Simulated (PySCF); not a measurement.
# The cost of calculations on C2H4O

C2H4O (SMILES [CH]=[O+]C) has 7 atoms, and is taken here with a charge of +1 and with spin multiplicity 2. A run at the B3LYP-D3(BJ)/ma-def2-TZVP level (129 basis functions) took 9.7 s in PySCF, on 1 thread of an Intel Xeon at 2.7 GHz.

Neighbour distances: C–O 1.20 to 1.51 Å, C–H 1.09 to 1.11 Å. Single points, computed with PySCF 2.14.0 (with in-house routines). Settings: unrestricted; density fitting. Each run used 1 thread of an Intel Xeon at 2.7 GHz.

| Method | Basis | Energy (hartree) | Wall time |
| --- | --- | --- | --- |
| B3LYP-D3(BJ) | ma-def2-TZVP (129 functions) | −153.48946 | 9.7 s |
| HSE06 | cc-pVDZ (62 functions) | −153.26311 | 9.4 s |

No cost ratio is given, since the runs differ in settings.

Times are wall-clock times, each measured once on a host shared with other jobs, which makes it rough. Results belong to these settings; their convergence is not shown here.
